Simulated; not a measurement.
# Timings for Ir4: PBE, PBE0 and more

Ir4 has 4 atoms, and is taken here as neutral and with spin multiplicity 1. A run at the PBE0-D4/def2-TZVPD level (172 basis functions) finished in 4.1 s, on 4 threads of an Arm Neoverse V1, building on an earlier run. Every run below took under ten seconds.

Neighbour distances: Ir–Ir 2.47 to 2.63 Å. Single points, computed with an electronic-structure code. Settings: def2-TZVPD (172 functions); no search from other starts; core potential; started from an earlier run. Each run used 4 threads of an Arm Neoverse V1.
- PBE-D4: 3.5 s; energy −417.56286 hartree, HOMO–LUMO gap 0.21 eV
- r²SCAN-D4: 6.5 s; energy −417.52300 hartree, HOMO–LUMO gap 0.57 eV
- PBE0-D4: 4.1 s; energy −417.27082 hartree, HOMO–LUMO gap 2.27 eV

No ratio to PBE-D4 is drawn for r²SCAN-D4 or PBE0-D4, because of a start from an earlier run.

The PBE0-D4 run was launched with `dft run in.yaml --threads 4 --pin off --events-out ev --progress --plain --max-ram 3916MiB`.

Each time is the wall time of a single run on a shared host, where other jobs can slow it. The program was a development build of December 2026, and later builds may differ in speed. The results hold for the settings shown, and need not be converged.
